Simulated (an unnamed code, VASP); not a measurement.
# What r²SCAN cost for Pt3ZnS4

The system is a crystal of composition Pt3ZnS4. A relaxation of cell and atoms at the r²SCAN+rVV10 level (8 atoms, 6×6×6 k mesh) took 19 min in VASP, with 1 MPI rank on an AMD EPYC (Zen 5).

Starting cell: 8 atoms, space group Pm-3m, edges of 4.987 Å, angles of 90°, 15.50 Å³ per atom. Relaxation of cell and atoms, run with VASP 6.6.1. Settings: plane waves to 550 eV with PAW (Pt, S, Zn); a 6×6×6 k mesh; no spin polarisation. r²SCAN+rVV10 took 19 min with 1 MPI rank on an AMD EPYC (Zen 5). Result: relaxed volume 15.75 Å³/atom, no gap.

The time of r²SCAN+rVV10 includes a first relaxation with PBE, which took 5.3 min.

Starting cell: 8 atoms, space group P1, edges of 4.929, 4.983 and 4.911 Å, angles of 90°, 90.4° and 90.7°, 15.08 Å³ per atom. Relaxation of cell and atoms, run with the unnamed code. Settings: plane waves to 420 eV with PAW; a 4×4×4 k mesh; no spin polarisation; PBEsol. Result: relaxed volume 15.51 Å³/atom, no gap.

Each step of the r²SCAN+rVV10 run was launched with `mpirun -np 1 vasp_std > vasp.out`.

Each time is the wall time of a single run on a host shared with other jobs, which makes it rough. The results hold for the settings shown, and need not be converged.
